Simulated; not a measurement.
How long does r²SCAN take for InAlSiH4?

InAlSiH4 has 7 atoms, and is taken here as neutral and with spin multiplicity 3, which need not be its ground state. A run at the r²SCAN-D4/def2-SVP level (82 basis functions) took 2.9 s, on 1 thread of an Intel Xeon 6975P-C (Granite Rapids). Every run below took under ten seconds.

Neighbour distances: In–Si 2.66 Å, In–Al 2.89 Å, Si–H 1.54 Å, Al–H 1.57 to 1.62 Å. Single points, run with an electronic-structure code. Settings: unrestricted. Each run used 1 thread of an Intel Xeon 6975P-C (Granite Rapids).

Method     Basis                    Energy (hartree)  Wall time  Notes
r²SCAN-D4  def2-SVP (82 functions)  −724.21019        2.9 s      no search from other starts; core potential
HF         STO-3G (49 functions)    −6209.64908       4.2 s

No ratio is drawn from the two times, since the runs differ in settings.

The r²SCAN-D4/def2-SVP run was launched with:
    dft run input.yaml --threads 1 --pin off --max-ram 2610MiB --events-out events.jsonl --progress --plain --runs-dir runs

Times are wall-clock times, each measured once on a shared host, where other jobs can slow it. The program was a development build of December 2026, and later builds may differ in speed. Unless noted, its times include a search for a lower state from other starts. Results belong to these settings; their convergence is not shown here.
